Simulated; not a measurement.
C5H6O4: results and run times by method

C5H6O4 (SMILES CC(=O)C=C(O)OC=O) has 15 atoms, and is taken here as neutral and with spin multiplicity 1. A run at the CCSD(T)/def2-SVP level (156 basis functions) needed 3.0 min, on 2 threads of an Intel Xeon at 2.5 GHz (Skylake/Cascade Lake). Every run below took under five minutes.

Neighbour distances: C–O 1.21 to 1.40 Å, C–C 1.36 to 1.52 Å, O–H 0.99 Å, C–H 1.09 to 1.11 Å. Single points, run with an electronic-structure code. Each one ran with 2 threads of an Intel Xeon at 2.5 GHz (Skylake/Cascade Lake).

Method   Basis                       Energy (hartree)  Correlation energy (hartree)  Wall time  Notes
MP2      def2-TZVPP (363 functions)  −494.18793        −1.72320                      62 s       9 frozen orbitals
CCSD(T)  def2-SVP (156 functions)    −493.35900        −1.47639                      3.0 min    9 frozen orbitals

No cost ratio is given, since the runs differ in settings.

Another geometry was used too. Neighbour distances: C–O 1.20 to 1.40 Å, C–C 1.34 to 1.50 Å, O–H 0.98 Å, C–H 1.08 to 1.10 Å. Single point, computed with an electronic-structure code. Settings: def2-SVP (156 functions); no search from other starts. r²SCAN-D4 took 7.5 s on 2 threads of an Intel Xeon at 2.5 GHz (Skylake/Cascade Lake). Result: energy −494.39902 hartree, HOMO–LUMO gap 3.10 eV.

The CCSD(T)/def2-SVP run was launched with:
    dft run input.yaml --threads 2 --pin off --max-ram 5220MiB --events-out events.jsonl --progress --plain --runs-dir runs

Each time is the wall time of a single run on a host shared with other jobs, which makes it rough. The program was a development build of December 2026, and later builds may differ in speed. Unless noted, its times include a search for a lower state from other starts. Results belong to these settings; their convergence is not shown here.
